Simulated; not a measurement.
# Timings for C6H4: r²SCAN and PBE0

C6H4 (SMILES C#CC#CC=C) has 10 atoms, and is taken here as neutral and with spin multiplicity 3, which need not be its ground state. A run at the PBE0/def2-TZVPD level (257 basis functions) finished in 39 s, on 2 threads of an Intel Xeon at 2.5 GHz (Skylake/Cascade Lake).

Neighbour distances: C–C 1.22 to 1.42 Å, C–H 1.07 to 1.10 Å. Single point, run with an electronic-structure code. Settings: def2-TZVPD (257 functions); unrestricted. PBE0 took 39 s on 2 threads of an Intel Xeon at 2.5 GHz (Skylake/Cascade Lake). Result: energy −230.57738 hartree.

Another geometry was used too. Neighbour distances: C–C 1.21 to 1.40 Å, C–H 1.05 to 1.08 Å. Single point, run with an electronic-structure code. Settings: def2-SVP (104 functions); unrestricted; no search from other starts. r²SCAN-D4 took 7.2 s on 2 threads of an Intel Xeon at 2.5 GHz (Skylake/Cascade Lake). Result: energy −230.47163 hartree.

The PBE0/def2-TZVPD run was launched with `dft run input.yaml --threads 2 --pin off --max-ram 4350MiB --events-out events.jsonl --progress --plain --runs-dir runs`.

Times are wall-clock times, each measured once on a host shared with other jobs, which makes it rough. The program was a development build of December 2026, and later builds may differ in speed. Unless noted, its times include a search for a lower state from other starts. The results hold for the settings shown, and need not be converged.
